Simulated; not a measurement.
# Timings for C3FO: HF and r²SCAN

C3FO (SMILES [O-][C][C+]1[C][F+]1) has 5 atoms, and is taken here with a charge of +1 and with spin multiplicity 1. A run at the r²SCAN-D4/def2-SVP level (70 basis functions) needed 0.85 s, on 2 threads of an Arm Neoverse V2.

Neighbour distances: C–F 1.44 to 1.54 Å, C–O 1.11 Å, C–C 1.32 to 1.36 Å. Single points, computed with an electronic-structure code. Each run used 2 threads of an Arm Neoverse V2.

| Method | Basis | Energy (hartree) | Wall time | Notes |
| --- | --- | --- | --- | --- |
| r²SCAN-D4 | def2-SVP (70 functions) | −288.40839 | 0.85 s | no search from other starts |
| HF | STO-3G (25 functions) | −283.58167 | 0.08 s |  |

No ratio is drawn from the two times, since the runs differ in settings.

The r²SCAN-D4/def2-SVP run was launched with `dft run input.yaml --threads 2 --pin off --max-ram 4350MiB --events-out events.jsonl --progress --plain --runs-dir runs`.

Times are wall-clock times, each measured once on a host shared with other jobs, which makes it rough. The times of the program are those of a development build of December 2026. Unless noted, its times include a search for a lower state from other starts. The results hold for the settings shown, and need not be converged.
